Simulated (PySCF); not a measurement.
C3H4ClF3O at 3 levels of theory: results, times and hardware

C3H4ClF3O (SMILES FC(F)(F)OCCCl) has 12 atoms, and is taken here as neutral and with spin multiplicity 1. An NMR calculation at the PBE0/pcSseg-1 level (163 basis functions) needed 13 s in PySCF, on 1 thread of an AMD EPYC 9R45 (Zen 5). Every run below took under a minute.

Neighbour distances include: C–Cl 1.78 Å, C–F 1.32 to 1.35 Å, C–O 1.32 to 1.44 Å, C–C 1.52 Å. NMR calculations, run with PySCF 2.14.0 (with in-house routines). Settings: density fitting. Each one ran with 1 thread of an AMD EPYC 9R45 (Zen 5).

Method   Basis                     Mean C shielding (ppm)  Mean H shielding (ppm)  HOMO–LUMO gap (eV)  Wall time  Notes
HCTH407  pcSseg-1 (163 functions)  97.1                    27.23                   7.05                7.2 s      continuum solvent, acetone
PBE0     pcSseg-1 (163 functions)  102.5                   27.61                   9.32                13 s       also field gradients and fields on a grid
ωB97X-D  IGLO-II (213 functions)   105.1                   28.17                   13.02               19 s       also field gradients and fields on a grid

No ratio to HCTH407/pcSseg-1 is drawn for PBE0/pcSseg-1 or ωB97X-D/IGLO-II, since the runs differ in settings.

Times are wall-clock times, each measured once on a host shared with other jobs, which makes it rough. Results belong to these settings; their convergence is not shown here.
